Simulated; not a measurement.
# Timings for CFSSe: r²SCAN and PBE0

CFSSe (SMILES FC(=S)[Se-]) has 4 atoms, and is taken here with a charge of −1 and with spin multiplicity 3, which need not be its ground state. A run at the PBE0/def2-TZVPD level (180 basis functions) took 25 s, on 2 threads of an Arm Neoverse V1. Every run below took under a minute.

Neighbour distances: C–Se 1.85 Å, C–S 1.68 Å, C–F 1.42 Å. Single point, computed with an electronic-structure code. Settings: def2-TZVPD (180 functions); unrestricted. PBE0 took 25 s on 2 threads of an Arm Neoverse V1. Result: energy −2937.18502 hartree.

Another geometry was used too. Neighbour distances: C–Se 1.81 Å, C–S 1.64 Å, C–F 1.36 Å. Single point, computed with an electronic-structure code. Settings: def2-SVPD (111 functions); unrestricted; no search from other starts. r²SCAN-D4 took 3.3 s on 2 threads of an Arm Neoverse V1. Result: energy −2937.07661 hartree.

The PBE0/def2-TZVPD run was launched with `dft run input.yaml --threads 2 --pin off --max-ram 4350MiB --events-out events.jsonl --progress --plain --runs-dir runs`.

Each time is the wall time of a single run on a host shared with other jobs, which makes it rough. The times of the program are those of a development build of December 2026. Unless noted, its times include a search for a lower state from other starts. Results belong to these settings; their convergence is not shown here.
